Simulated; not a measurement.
# C4H5NSSe at 3 levels of theory: results, times and hardware

C4H5NSSe (SMILES [SeH]Cc1cncs1) has 12 atoms, and is taken here as neutral and with spin multiplicity 1. A run at the CCSD(T)/def2-SVP level (145 basis functions) took 43 s, on 4 threads of an Arm Neoverse V1.

Neighbour distances include: C–Se 1.99 Å, C–S 1.74 Å, C–N 1.30 to 1.37 Å, C–C 1.38 to 1.48 Å. Single points, run with an electronic-structure code. Each one ran with 4 threads of an Arm Neoverse V1.

| Method | Basis | Energy (hartree) | Correlation energy (hartree) | Wall time | Notes |
| --- | --- | --- | --- | --- | --- |
| MP2 | def2-TZVPP (315 functions) | −3007.56345 | −1.29450 | 13 s | 19 frozen orbitals |
| CCSD(T) | def2-SVP (145 functions) | −3006.74310 | −1.14681 | 43 s | 19 frozen orbitals |

No ratio is drawn from the two times, since the runs differ in settings.

Another geometry was used too. Neighbour distances include: C–Se 2.00 Å, C–S 1.74 Å, C–N 1.28 to 1.35 Å, C–C 1.37 to 1.47 Å. Single point, computed with an electronic-structure code. Settings: def2-SVP (145 functions); no search from other starts. r²SCAN-D4 took 2.9 s on 4 threads of an Arm Neoverse V1. Result: energy −3009.19530 hartree.

The CCSD(T)/def2-SVP run was launched with `dft run input.yaml --threads 4 --pin off --max-ram 7830MiB --events-out events.jsonl --progress --plain --runs-dir runs`.

Times are wall-clock times, each measured once on a shared host, where other jobs can slow it. The times of the program are those of a development build of December 2026. Unless noted, its times include a search for a lower state from other starts. Results belong to these settings; their convergence is not shown here.
